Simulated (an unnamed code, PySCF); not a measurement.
CH2FNO2Si at 13 levels of theory: results, times and hardware

CH2FNO2Si (SMILES O=C1N[Si]1(O)F) has 8 atoms, and is taken here as neutral and with spin multiplicity 1. A run at the CCSD(T)/def2-TZVPP level (225 basis functions) took 2.6 min in the unnamed code, on 4 threads of an Arm Neoverse V1.

Neighbour distances include: Si–F 1.58 Å, Si–O 1.62 Å, Si–N 1.70 Å, Si–C 1.84 Å. Single points, run with the unnamed code. Each run used 4 threads of an Arm Neoverse V1.

Method      Basis                       Energy (hartree)  Correlation energy (hartree)  HOMO–LUMO gap (eV)  Dipole (D)  Wall time  Notes
LDA         def2-TZVPP (225 functions)  −630.48726        –                             4.40                –           1.1 s
revPBE-D4   def2-TZVPP (225 functions)  −633.96586        –                             4.52                –           1.9 s
B97M-V      def2-TZVPP (225 functions)  −633.95336        –                             5.13                –           8.5 s
r²SCAN-D4   def2-TZVPP (225 functions)  −633.93223        –                             4.95                3.23        4.6 s      also forces
HSE06-D4    def2-TZVPP (225 functions)  −633.61608        –                             6.10                –           2.8 s
PBE0-D4     def2-TZVPP (225 functions)  −633.63756        –                             6.89                –           2.6 s
r²SCAN0-D4  def2-TZVPP (225 functions)  −633.87277        –                             7.21                –           4.8 s
B2PLYP      def2-TZVPP (225 functions)  −633.78016        –                             –                   –           5.0 s      10 frozen orbitals
MP2         def2-QZVPP (415 functions)  −633.14630        −1.27588                      –                   –           17 s       10 frozen orbitals
RPA@PBE     def2-TZVPP (225 functions)  −633.55489        −1.78943                      –                   –           5.5 s      10 frozen orbitals
CCSD(T)     def2-TZVPP (225 functions)  −633.07786        −1.23283                      –                   –           2.6 min    10 frozen orbitals

At the same numerical settings on the same kind of machine, B2PLYP/def2-TZVPP took about 4.3 times as long as LDA/def2-TZVPP, RPA@PBE/def2-TZVPP about 4.8 times and CCSD(T)/def2-TZVPP about 130 times. No ratio to LDA/def2-TZVPP is drawn for r²SCAN-D4/def2-TZVPP or MP2/def2-QZVPP, since the runs differ in settings.

Neighbour distances include: Si–F 1.58 Å, Si–O 1.62 Å, Si–N 1.70 Å, Si–C 1.84 Å. Single points, computed with PySCF 2.14.0. Each run used 1 thread of an Intel Xeon at 2.7 GHz.

Method  Basis                  Energy (hartree)  Correlation energy (hartree)  HOMO–LUMO gap (eV)  Dipole (D)  Notes
B3LYP   6-31G* (92 functions)  −633.90924        –                             6.57                3.09        also forces
MP2     6-31G* (92 functions)  −632.52497        −0.88746                      –                   –           10 frozen orbitals; also forces
CCSD    3-21G (62 functions)   −628.83574        −0.60767                      –                   –           10 frozen orbitals

The CCSD(T)/def2-TZVPP run was launched with:
    dft run in.yaml --threads 4 --pin off --events-out ev --progress --plain --max-ram 10444MiB

Each time is the wall time of a single run on a shared host, where other jobs can slow it. The times of the unnamed code are those of a development build of December 2026. Unless noted, its times include a search for a lower state from other starts. The results hold for the settings shown, and need not be converged.
